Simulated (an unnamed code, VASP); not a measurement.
# The cost of calculations on Rb3InBr6

The system is a crystal of composition Rb3InBr6. A relaxation of cell and atoms at the r²SCAN+rVV10 level (10 atoms, 4×4×4 k mesh) finished in 4.6 min in the unnamed code, on 4 threads of an Arm Neoverse V2.

Starting cell: 10 atoms, space group R3, edges of 8.152 Å, angles of 60.4°, 38.63 Å³ per atom. Relaxation of cell and atoms, computed with the unnamed code. Further output: fields on a grid. Settings: plane waves to 500 eV with PAW; a 4×4×4 k mesh; no spin polarisation. r²SCAN+rVV10 took 4.6 min on 4 threads of an Arm Neoverse V2. Result: relaxed volume 37.61 Å³/atom, gap 3.40 eV.

Starting cell: 10 atoms, space group R-3, edges of 8.361 Å, angles of 60.9°, 42.17 Å³ per atom. Relaxation of cell and atoms, run with VASP 6.6.1. Settings: plane waves to 500 eV with PAW (Br, In_d, Rb_sv); a 4×4×4 k mesh; no spin polarisation; PBEsol. Result: relaxed volume 38.41 Å³/atom, gap 2.78 eV.

The r²SCAN+rVV10 run was launched with `dft run input.yaml --threads 4 --pin off --max-ram 4608MiB --backend cpu --events-out ev --progress --plain --runs-dir out`.

Times are wall-clock times, each measured once on a host shared with other jobs, which makes it rough. The times of the unnamed code are those of a development build of December 2026. Gaps are read on the k mesh, which can miss the band edges. Results belong to these settings; their convergence is not shown here.
